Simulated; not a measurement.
# Sn2H4O2: results and run times by method

Sn2H4O2 has 8 atoms, and is taken here as neutral and with spin multiplicity 3, which need not be its ground state. A run at the PBE0-D4/def2-TZVP level (186 basis functions) finished in 15 s, on 4 threads of an Arm Neoverse V2. Every run below took under a minute.

Neighbour distances: Sn–Sn 2.98 Å, Sn–O 2.02 Å, Sn–H 1.72 Å. Single points, computed with an electronic-structure code. Settings: def2-TZVP (186 functions); unrestricted; no search from other starts; core potential. Each one ran with 4 threads of an Arm Neoverse V2.
- PBE-D4 (started from an earlier run): 5.5 s; energy −581.21837 hartree
- r²SCAN-D4 (started from an earlier run): 23 s; energy −581.45905 hartree
- PBE0-D4: 15 s; energy −581.20920 hartree

No ratio to PBE-D4 is drawn for r²SCAN-D4 or PBE0-D4, because of different settings or a start from an earlier run.

The PBE0-D4 run was launched with `dft run in.yaml --threads 4 --pin off --events-out ev --progress --plain --max-ram 3916MiB`.

Times are wall-clock times, each measured once on a shared host, where other jobs can slow it. The times of the program are those of a development build of December 2026. Results belong to these settings; their convergence is not shown here.
